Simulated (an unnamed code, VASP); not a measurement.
# The cost of calculations on Sr8Ti8HO23

The system is a supercell of composition Sr8Ti8HO23 with a charge of −1 per cell. A run at the HSE06 level (40 atoms, 1×1×1 shifted k mesh) took 7.1 s in the unnamed code, on one NVIDIA GB200 GPU and 8 threads of an Arm Neoverse V2.

Cell: 40 atoms, edges of 7.783 Å, angles of 90°, 11.79 Å³ per atom. Single point with forces, populations and analysis of states, run with the unnamed code. Settings: plane waves to 420 eV with PAW; a 1×1×1 shifted k mesh; no spin polarisation; symmetry off. HSE06 took 7.1 s on one NVIDIA GB200 GPU and 8 threads of an Arm Neoverse V2. Result: gap 0.51 eV, largest force 0.175 eV/Å.

At one k point in this cell, the results of HSE06 may be off.

Starting cell: 40 atoms, edges of 7.783 Å, angles of 90°, 11.79 Å³ per atom. Its atoms' positions may differ from those above. Relaxation of the atoms, computed with VASP 6.6.1. Further output: populations. Settings: plane waves to 520 eV with PAW (H, O, Sr_sv, Ti_sv); a 1×1×1 shifted k mesh; spin-polarised; symmetry off; PBEsol. Result: net moment 1.90 μB.

The HSE06 run was launched with `dft run in.yaml --threads 8 --pin off --max-ram 118750MiB --runs-dir r --events-out ev --progress --plain --backend cuda --devices 0, --max-vram 170GiB`.

Times are wall-clock times, each measured once on a shared host, where other jobs can slow it. Other jobs may have used the GPU too. The times of the unnamed code are those of a development build of December 2026. Gaps lie between the cell's highest filled and lowest empty level on the k mesh. The 1×1×1 mesh is coarse, and a denser one would cost more. The results hold for the settings shown, and need not be converged.
